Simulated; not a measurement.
What revPBE and HSE06 cost for CH8AlNOSi

CH8AlNOSi has 13 atoms, and is taken here with a charge of −1 and with spin multiplicity 2. A run at the HSE06/cc-pVDZ level (118 basis functions) took 10 s, on 4 threads of an Arm Neoverse V1.

Neighbour distances include: Si–N 1.72 Å, Al–O 1.69 Å, Si–C 1.89 Å, C–O 1.41 Å. Single points, run with an electronic-structure code. Settings: unrestricted. Each one ran with 4 threads of an Arm Neoverse V1.

Method  Basis                        Energy (hartree)  Wall time  Notes
revPBE  aug-cc-pVTZ (422 functions)  −704.77811        73 s       also forces
HSE06   cc-pVDZ (118 functions)      −704.37177        10 s

No ratio is drawn from the two times, since the runs differ in settings.

The HSE06/cc-pVDZ run was launched with:
    dft run in.yaml --threads 4 --pin off --events-out ev --progress --plain --max-ram 10444MiB

Times are wall-clock times, each measured once on a shared host, where other jobs can slow it. The times of the program are those of a development build of December 2026. Unless noted, its times include a search for a lower state from other starts. The results hold for the settings shown, and need not be converged.
